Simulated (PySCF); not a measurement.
# The cost of calculations on C3H8NO

C3H8NO (SMILES CCC([NH3+])=O) has 13 atoms, and is taken here with a charge of +1 and with spin multiplicity 1. A TDDFT calculation at the PBE0/def2-SVPD level (167 basis functions) finished in 21 s in PySCF, on 1 thread of an Arm Neoverse N1. Every run below took under a minute.

Neighbour distances include: C–O 1.17 Å, C–N 1.59 Å, C–C 1.48 to 1.52 Å, N–H 1.03 Å. TDDFT calculation with polarisability, run with PySCF 2.14.0 (with in-house routines). Settings: def2-SVPD (167 functions); density fitting. PBE0 (6 singlets) took 21 s on 1 thread of an Arm Neoverse N1. Result: lowest singlet excitation 5.47 eV, HOMO–LUMO gap 7.84 eV.

The geometry is the same as above. Single point, run with PySCF 2.14.0 (with in-house routines). Settings: def2-TZVP (203 functions); density fitting; continuum solvent, dimethylsulfoxide. ωB97X-D3(BJ) took 14 s on 1 thread of an Arm Neoverse N1. Result: energy −249.16289 hartree, HOMO–LUMO gap 12.90 eV.

Each time is the wall time of a single run on a host shared with other jobs, which makes it rough. Results belong to these settings; their convergence is not shown here.
